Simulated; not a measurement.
# How long does r²SCAN take for BSi2H6?

BSi2H6 (SMILES [BH][SiH].[SiH4]) has 9 atoms, and is taken here as neutral and with spin multiplicity 2. A run at the r²SCAN-D4/def2-SVP level (80 basis functions) needed 4.8 s, on 1 thread of an Intel Xeon Platinum 8259CL (Cascade Lake). Every run below took under ten seconds.

Neighbour distances: B–Si 1.78 Å, Si–H 1.46 to 1.47 Å, B–H 1.16 Å. No bond of normal length joins BSiH2 and SiH4, which come within 2.84 Å. Single points, computed with an electronic-structure code. Settings: unrestricted. Hardware for each run: 1 thread of an Intel Xeon Platinum 8259CL (Cascade Lake).

| Method | Basis | Energy (hartree) | Wall time | Notes |
| --- | --- | --- | --- | --- |
| r²SCAN-D4 | def2-SVP (80 functions) | −606.98037 | 4.8 s | no search from other starts |
| HF | STO-3G (29 functions) | −598.84397 | 0.99 s |  |

No ratio is drawn from the two times, since the runs differ in settings. ⟨S²⟩ of the unrestricted determinant reaches 1.43, against 0.75 for a pure spin state.

The r²SCAN-D4/def2-SVP run was launched with `dft run input.yaml --threads 1 --pin off --max-ram 2610MiB --events-out events.jsonl --progress --plain --runs-dir runs`.

Each time is the wall time of a single run on a host shared with other jobs, which makes it rough. The program was a development build of December 2026, and later builds may differ in speed. Unless noted, its times include a search for a lower state from other starts. Results belong to these settings; their convergence is not shown here.
